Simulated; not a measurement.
# HfBrCl2F at 12 levels of theory: results, times and hardware

HfBrCl2F (SMILES [F][Hf]([Cl])([Cl])[Br]) has 5 atoms, and is taken here as neutral and with spin multiplicity 1. A run at the CCSD(T)/def2-TZVPP level (219 basis functions) needed 54 s, on 4 threads of an AMD EPYC 7B13 (Zen 3). Every run below took under five minutes.

Neighbour distances: Hf–Br 2.48 Å, Hf–Cl 2.32 Å, Hf–F 1.88 Å. Single points, run with an electronic-structure code. Settings: core potential. Hardware for each run: 4 threads of an AMD EPYC 7B13 (Zen 3).

| Method | Basis | Energy (hartree) | Correlation energy (hartree) | HOMO–LUMO gap (eV) | Dipole (D) | Wall time | Notes |
| --- | --- | --- | --- | --- | --- | --- | --- |
| BLYP-D4 | def2-TZVPP (219 functions) | −3642.83871 | – | 5.10 | – | 2.3 s |  |
| revPBE-D4 | def2-TZVPP (219 functions) | −3642.46564 | – | 5.17 | – | 2.1 s |  |
| B97M-V | def2-TZVPP (219 functions) | −3642.10895 | – | 5.79 | – | 8.0 s |  |
| r²SCAN-D4 | def2-TZVPP (219 functions) | −3642.74855 | – | 5.66 | 0.08 | 5.5 s | also forces |
| HSE06-D4 | def2-TZVPP (219 functions) | −3642.11385 | – | 6.45 | – | 4.4 s |  |
| LC-ωPBE | def2-TZVPP (219 functions) | −3642.18623 | – | 12.15 | – | 2.9 s |  |
| PBE0-D4 | def2-TZVPP (219 functions) | −3642.12983 | – | 7.23 | – | 3.7 s |  |
| PBE-QIDH | def2-TZVPP (219 functions) | −3641.56107 | – | – | – | 6.0 s | 20 frozen orbitals |
| MP2 | def2-QZVPP (367 functions) | −3640.48185 | −1.64186 | – | – | 13 s | 20 frozen orbitals |
| RPA@PBE | def2-TZVPP (219 functions) | −3640.51535 | −1.83877 | – | – | 5.5 s | 20 frozen orbitals |
| CCSD(T) | def2-TZVPP (219 functions) | −3640.04567 | −1.28570 | – | – | 54 s | 20 frozen orbitals |

With matching settings and hardware, PBE-QIDH/def2-TZVPP took about 2.6 times as long as BLYP-D4/def2-TZVPP, RPA@PBE/def2-TZVPP about 2.4 times and CCSD(T)/def2-TZVPP about 23 times. No ratio to BLYP-D4/def2-TZVPP is drawn for r²SCAN-D4/def2-TZVPP or MP2/def2-QZVPP, since the runs differ in settings.

Neighbour distances at the start: Hf–Br 2.49 Å, Hf–Cl 2.34 Å, Hf–F 1.90 Å. Geometry optimisations, run with an electronic-structure code. Settings: core potential.

| Method | Basis | Energy (hartree) | Correlation energy (hartree) | Dipole (D) | Wall time | Hardware |
| --- | --- | --- | --- | --- | --- | --- |
| HF | def2-SVP (114 functions) | −3637.98451 | – | 0.16 | 24 s | 1 thread, Arm Neoverse V1 |
| PBE0-D4 | def2-TZVP (193 functions) | −3642.12554 | – | 0.17 | 28 s | 4 threads, AMD EPYC 7B13 (Zen 3) |
| MP2 | def2-SVP (114 functions) | −3638.87925 | −0.89587 | – | 78 s | 1 thread, Intel Xeon Platinum 8259CL (Cascade Lake) |

No ratio to HF/def2-SVP is drawn for PBE0-D4/def2-TZVP or MP2/def2-SVP, since the runs differ in hardware or settings.

The CCSD(T)/def2-TZVPP run was launched with `dft run in.yaml --threads 4 --pin off --events-out ev --progress --plain --max-ram 10444MiB`.

Each time is the wall time of a single run on a host shared with other jobs, which makes it rough. The program was a development build of December 2026, and later builds may differ in speed. Unless noted, its times include a search for a lower state from other starts. The results hold for the settings shown, and need not be converged.
